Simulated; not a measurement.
# Timings for CH2SSi2: HF and r²SCAN

CH2SSi2 (SMILES C12[Si-]3[SiH]1[S+]23) has 6 atoms, and is taken here as neutral and with spin multiplicity 1. A run at the r²SCAN-D4/def2-SVP level (78 basis functions) finished in 1.5 s, on 2 threads of an Arm Neoverse V1. Every run below took under ten seconds.

Neighbour distances include: Si–S 2.32 to 2.39 Å, Si–Si 2.31 Å, C–S 1.84 Å, Si–C 1.90 to 1.92 Å. Single points, computed with an electronic-structure code. Hardware for each run: 2 threads of an Arm Neoverse V1.
- r²SCAN-D4 (def2-SVP, 78 functions; no search from other starts): 1.5 s; energy −1015.98131 hartree
- HF (STO-3G, 34 functions): 0.16 s; energy −1002.82587 hartree

No cost ratio is given, since the runs differ in settings.

The r²SCAN-D4/def2-SVP run was launched with `dft run input.yaml --threads 2 --pin off --max-ram 4350MiB --events-out events.jsonl --progress --plain --runs-dir runs`.

Times are wall-clock times, each measured once on a host shared with other jobs, which makes it rough. The program was a development build of December 2026, and later builds may differ in speed. Unless noted, its times include a search for a lower state from other starts. The results hold for the settings shown, and need not be converged.
